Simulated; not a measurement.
# CH5GaSi2 at 2 levels of theory: results, times and hardware

CH5GaSi2 has 9 atoms, and is taken here as neutral and with spin multiplicity 1. A run at the r²SCAN-D4/def2-SVP level (107 basis functions) finished in 1.3 s, on 2 threads of an Intel Xeon Platinum 8488C (Sapphire Rapids). Every run below took under ten seconds.

Neighbour distances include: Ga–C 2.10 Å, Si–Si 2.30 Å, Si–C 1.77 Å, Si–H 1.47 to 1.49 Å. Single points, run with an electronic-structure code. Hardware for each run: 2 threads of an Intel Xeon Platinum 8488C (Sapphire Rapids).

| Method | Basis | Energy (hartree) | HOMO–LUMO gap (eV) | Wall time | Notes |
| --- | --- | --- | --- | --- | --- |
| r²SCAN-D4 | def2-SVP (107 functions) | −2544.33221 | 2.57 | 1.3 s | no search from other starts |
| HF | STO-3G (46 functions) | −2512.24120 | – | 0.92 s |  |

No ratio is drawn from the two times, since the runs differ in settings.

The r²SCAN-D4/def2-SVP run was launched with `dft run input.yaml --threads 2 --pin off --max-ram 4350MiB --events-out events.jsonl --progress --plain --runs-dir runs`.

Each time is the wall time of a single run on a host shared with other jobs, which makes it rough. The program was a development build of December 2026, and later builds may differ in speed. Unless noted, its times include a search for a lower state from other starts. The results hold for the settings shown, and need not be converged.
